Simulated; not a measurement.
# TlSbTe2: results and run times by method

The system is a crystal of composition TlSbTe2. A run at the r²SCAN level (8 atoms, 6×4×4 k mesh) needed 92 s, on 2 threads of an Arm Neoverse N1. Every run below took under five minutes.

Cell: 8 atoms, space group Pmmn, edges of 4.441, 6.387 and 9.460 Å, angles of 90°, 33.54 Å³ per atom. Single points with forces, stress and bands on a path, computed with an electronic-structure code. Settings: a 6×4×4 k mesh; no spin polarisation. Each run used 2 threads of an Arm Neoverse N1.
- PBE (plane waves to 420 eV with PAW): 38 s; no gap, pressure 0.7 GPa, largest force 0.043 eV/Å
- r²SCAN (plane waves to 500 eV with PAW): 92 s; no gap, pressure 0.0 GPa, largest force 0.005 eV/Å

No cost ratio is given, since the runs differ in settings.

The r²SCAN run was launched with `dft run input.yaml --threads 2 --pin off --max-ram 3686MiB --backend cpu --events-out ev --progress --plain --runs-dir out`.

Each time is the wall time of a single run on a shared host, where other jobs can slow it. The program was a development build of December 2026, and later builds may differ in speed. The results hold for the settings shown, and need not be converged.
